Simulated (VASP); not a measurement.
# How long does r²SCAN take for W3FeC4?

The system is a crystal of composition W3FeC4. A run at the r²SCAN level (8 atoms, 7×7×7 k mesh) took 8.4 min in VASP, with 1 MPI rank on an Intel Xeon Platinum 8488C (Sapphire Rapids). Every run below took under ten minutes.

Cell: 8 atoms, space group Immm, edges of 4.241, 3.261 and 6.436 Å, angles of 75.3°, 70.8° and 90°, 10.12 Å³ per atom. Single points with forces and stress, computed with VASP 6.6.1. Settings: no spin polarisation.

| Method | Basis | k mesh | Gap (eV) | Pressure (GPa) | Largest force (eV/Å) | Wall time | Hardware | Notes |
| --- | --- | --- | --- | --- | --- | --- | --- | --- |
| LDA | PAW (C, Fe, W_sv), 600 eV | 6×6×6 | none | −19.8 | 1.901 | 7.2 min | 1 MPI rank, AMD EPYC (Zen 3) | also fields on a grid |
| r²SCAN | PAW (C, Fe, W_sv), 520 eV | 7×7×7 | none | −9.9 | 2.082 | 8.4 min | 1 MPI rank, Intel Xeon Platinum 8488C (Sapphire Rapids) |  |

No ratio is drawn from the two times, since the runs differ in hardware and settings. The forces show that the atoms are well away from equilibrium. The time of r²SCAN includes a first step with PBE, which took 2.3 min.

Each step of the r²SCAN run was launched with `mpirun -np 1 vasp_std > vasp.out`.

Times are wall-clock times, each measured once on a host shared with other jobs, which makes it rough. The results hold for the settings shown, and need not be converged.
